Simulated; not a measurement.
# CuGeNH2O: results and run times by method

CuGeNH2O has 6 atoms, and is taken here as neutral and with spin multiplicity 1. A run at the r²SCAN-D4/def2-SVP level (101 basis functions) finished in 1.9 s, on 2 threads of an Arm Neoverse V2.

Neighbour distances include: Cu–Ge 2.80 Å, Ge–O 2.02 Å, Ge–N 1.74 Å, Cu–O 2.01 Å. Single points, run with an electronic-structure code. Each run used 2 threads of an Arm Neoverse V2.
- r²SCAN-D4 (def2-SVP, 101 functions; no search from other starts): 1.9 s; energy −3848.04418 hartree
- HF (STO-3G, 48 functions): 1.7 s; energy −3800.87851 hartree

No cost ratio is given, since the runs differ in settings.

The r²SCAN-D4/def2-SVP run was launched with `dft run input.yaml --threads 2 --pin off --max-ram 4350MiB --events-out events.jsonl --progress --plain --runs-dir runs`.

Each time is the wall time of a single run on a host shared with other jobs, which makes it rough. The times of the program are those of a development build of December 2026. Unless noted, its times include a search for a lower state from other starts. Results belong to these settings; their convergence is not shown here.
